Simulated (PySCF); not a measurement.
# How long does B3LYP take for C2H4O2?

C2H4O2 (SMILES OC[C]=[OH+]) has 8 atoms, and is taken here with a charge of +1 and with spin multiplicity 2. A run at the B3LYP-D3(BJ)/def2-TZVP level (148 basis functions) finished in 4.2 s in PySCF, on 1 thread of an Intel Xeon 6985P-C.

Neighbour distances: C–O 1.22 to 1.39 Å, C–C 1.47 Å, O–H 0.97 to 1.01 Å, C–H 1.11 Å. Single points, computed with PySCF 2.14.0 (with in-house routines). Settings: def2-TZVP (148 functions); unrestricted; density fitting. Each run used 1 thread of an Intel Xeon 6985P-C.
- B3LYP-D3(BJ): 4.2 s; energy −228.76494 hartree
- PBE0-D3(BJ): 4.0 s; energy −228.50782 hartree
- TPSSh-D3(BJ): 12 s; energy −228.76635 hartree

No ratio to B3LYP-D3(BJ) is drawn for TPSSh-D3(BJ), since the runs differ in settings.

Each time is the wall time of a single run on a shared host, where other jobs can slow it. Results belong to these settings; their convergence is not shown here.
